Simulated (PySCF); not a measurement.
# C6H10O at 2 levels of theory: results, times and hardware

C6H10O (SMILES CC1=CCOCC1) has 17 atoms, and is taken here as neutral and with spin multiplicity 1. An NMR calculation at the mPW1PW91/pcSseg-1 level (169 basis functions) finished in 19 s in PySCF, on 1 thread of an Arm Neoverse V1. Every run below took under a minute.

Neighbour distances: C–O 1.41 Å, C–C 1.33 to 1.53 Å, C–H 1.09 to 1.11 Å. NMR calculation, run with PySCF 2.14.0 (with in-house routines). Settings: pcSseg-1 (169 functions); density fitting; continuum solvent, dimethylsulfoxide. mPW1PW91 took 19 s on 1 thread of an Arm Neoverse V1. Result: mean C shielding 108.2 ppm, mean H shielding 28.47 ppm, HOMO–LUMO gap 7.54 eV.

The geometry is the same as above. Single point, run with PySCF 2.14.0 (with in-house routines). Settings: pcseg-1 (148 functions); density fitting; continuum solvent, dimethylsulfoxide. OLYP took 7.2 s on 1 thread of an Arm Neoverse V1. Result: energy −309.66632 hartree, HOMO–LUMO gap 5.36 eV, dipole 1.80 D.

Each time is the wall time of a single run on a host shared with other jobs, which makes it rough. The results hold for the settings shown, and need not be converged.
